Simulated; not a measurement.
# How long does CCSD(T) take for Mg2Al3?

Mg2Al3 has 5 atoms, and is taken here with a charge of +1 and with spin multiplicity 1. A run at the CCSD(T)/def2-TZVPP level (190 basis functions) finished in 47 s, on 4 threads of an Arm Neoverse V2, building on an earlier run. Every run below took under a minute.

Neighbour distances: Al–Al 2.59 to 2.82 Å, Mg–Al 2.82 to 2.84 Å. Single points, computed with an electronic-structure code. Settings: no search from other starts. Each one ran with 4 threads of an Arm Neoverse V2.

| Method | Basis | Energy (hartree) | Correlation energy (hartree) | HOMO–LUMO gap (eV) | Wall time | Notes |
| --- | --- | --- | --- | --- | --- | --- |
| PBE-D4 | def2-TZVP (175 functions) | −1126.58170 | – | 0.44 | 2.0 s | started from an earlier run; also forces |
| r²SCAN-D4 | def2-TZVP (175 functions) | −1127.06771 | – | 0.58 | 3.7 s | started from an earlier run |
| HF | STO-3G (45 functions) | −1110.85771 | – | 6.00 | 0.20 s |  |
| LC-ωPBE | def2-TZVP (175 functions) | −1126.72340 | – | 5.22 | 7.0 s | started from an earlier run |
| PBE0-D4 | def2-TZVP (175 functions) | −1126.66384 | – | 1.66 | 3.6 s | started from an earlier run |
| ωB97X-V | def2-TZVP (175 functions) | −1126.96499 | – | 5.05 | 21 s | started from an earlier run |
| PBE-QIDH | def2-TZVP (175 functions) | −1126.30512 | – | – | 5.5 s | 17 frozen orbitals; started from an earlier run |
| MP2 | def2-TZVP (175 functions) | −1125.31164 | −0.61178 | – | 2.8 s | 17 frozen orbitals; started from an earlier run |
| CCSD(T) | def2-TZVPP (190 functions) | −1125.37263 | −0.67266 | – | 47 s | 17 frozen orbitals; started from an earlier run |

No ratio to PBE-D4/def2-TZVP is drawn for the higher levels, since the runs differ in settings.

The CCSD(T)/def2-TZVPP run was launched with `dft run in.yaml --threads 4 --pin off --events-out ev --progress --plain --max-ram 4787MiB`.

Times are wall-clock times, each measured once on a host shared with other jobs, which makes it rough. The program was a development build of December 2026, and later builds may differ in speed. The results hold for the settings shown, and need not be converged.
